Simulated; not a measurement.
# How long does r²SCAN take for CHGeLiO?

CHGeLiO has 5 atoms, and is taken here as neutral and with spin multiplicity 1. A run at the r²SCAN-D4/def2-SVP level (74 basis functions) took 5.4 s, on 1 thread of an AMD EPYC (Zen 3). Every run below took under ten seconds.

Neighbour distances include: Ge–C 1.83 Å, Li–Ge 3.08 Å, C–O 1.21 Å, Li–O 1.94 Å. Single points, run with an electronic-structure code. Each run used 1 thread of an AMD EPYC (Zen 3).
- r²SCAN-D4 (def2-SVP, 74 functions; no search from other starts): 5.4 s; energy −2197.97020 hartree
- HF (STO-3G, 34 functions): 1.8 s; energy −2170.79481 hartree

No cost ratio is given, since the runs differ in settings.

The r²SCAN-D4/def2-SVP run was launched with `dft run input.yaml --threads 1 --pin off --max-ram 2610MiB --events-out events.jsonl --progress --plain --runs-dir runs`.

Times are wall-clock times, each measured once on a shared host, where other jobs can slow it. The times of the program are those of a development build of December 2026. Unless noted, its times include a search for a lower state from other starts. The results hold for the settings shown, and need not be converged.
